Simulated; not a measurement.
# BSiH3F: results and run times by method

BSiH3F has 6 atoms, and is taken here as neutral and with spin multiplicity 2. A run at the r²SCAN-D4/def2-SVP level (61 basis functions) took 6.0 s, on 1 thread of an Intel Xeon at 2.5 GHz (Skylake/Cascade Lake). Every run below took under ten seconds.

Neighbour distances: B–Si 2.02 Å, B–F 1.41 Å, Si–H 1.49 Å, B–H 1.19 Å. Single points, run with an electronic-structure code. Settings: unrestricted. Hardware for each run: 1 thread of an Intel Xeon at 2.5 GHz (Skylake/Cascade Lake).
- r²SCAN-D4 (def2-SVP, 61 functions; no search from other starts): 6.0 s; energy −415.63166 hartree
- HF (STO-3G, 22 functions): 1.2 s; energy −409.67338 hartree

No ratio is drawn from the two times, since the runs differ in settings.

The r²SCAN-D4/def2-SVP run was launched with `dft run input.yaml --threads 1 --pin off --max-ram 2610MiB --events-out events.jsonl --progress --plain --runs-dir runs`.

Times are wall-clock times, each measured once on a host shared with other jobs, which makes it rough. The program was a development build of December 2026, and later builds may differ in speed. Unless noted, its times include a search for a lower state from other starts. The results hold for the settings shown, and need not be converged.
